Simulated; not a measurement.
The cost of calculations on Ga3Bi2N

The system is a crystal of composition Ga3Bi2N. A run at the HSE06 level (6 atoms, 4×4×4 k mesh) finished in 68 s, on 4 threads of an Arm Neoverse V2.

Cell: 6 atoms, space group I-4m2, edges of 9.551 Å, angles of 156.2°, 156.2° and 33.9°, 23.58 Å³ per atom. Single points with forces and stress, run with an electronic-structure code. Settings: no spin polarisation.

Method  Basis        k mesh    Gap (eV)  Pressure (GPa)  Largest force (eV/Å)  Wall time  Hardware                          Notes
PBE     PAW, 420 eV  6×6×6     none      2.5             0.296                 4.8 s      4 threads, Arm Neoverse V2
r²SCAN  PAW, 500 eV  10×10×10  none      0.1             0.031                 63 s       2 threads, AMD EPYC 7R13 (Zen 3)  also bands on a path and fields on a grid
HSE06   PAW, 420 eV  4×4×4     none      0.1             0.510                 68 s       4 threads, Arm Neoverse V2        also fields on a grid

No ratio to PBE is drawn for r²SCAN or HSE06, since the runs differ in hardware or settings.

Starting cell: 6 atoms, space group I-4m2, edges of 9.923 Å, angles of 157.1°, 157.1° and 32.6°, 24.59 Å³ per atom. Relaxation of cell and atoms, run with an electronic-structure code. Further output: fields on a grid. Settings: plane waves to 500 eV with PAW; an 8×8×8 k mesh; no spin polarisation. r²SCAN took 3.3 min on 2 threads of an AMD EPYC 7R13 (Zen 3). Result: relaxed volume 23.58 Å³/atom, no gap.

The HSE06 run was launched with:
    dft run input.yaml --threads 4 --pin off --max-ram 4608MiB --backend cpu --events-out ev --progress --plain --runs-dir out

Times are wall-clock times, each measured once on a host shared with other jobs, which makes it rough. The program was a development build of December 2026, and later builds may differ in speed. The 4×4×4 mesh is coarse, and a denser one would cost more. Results belong to these settings; their convergence is not shown here.
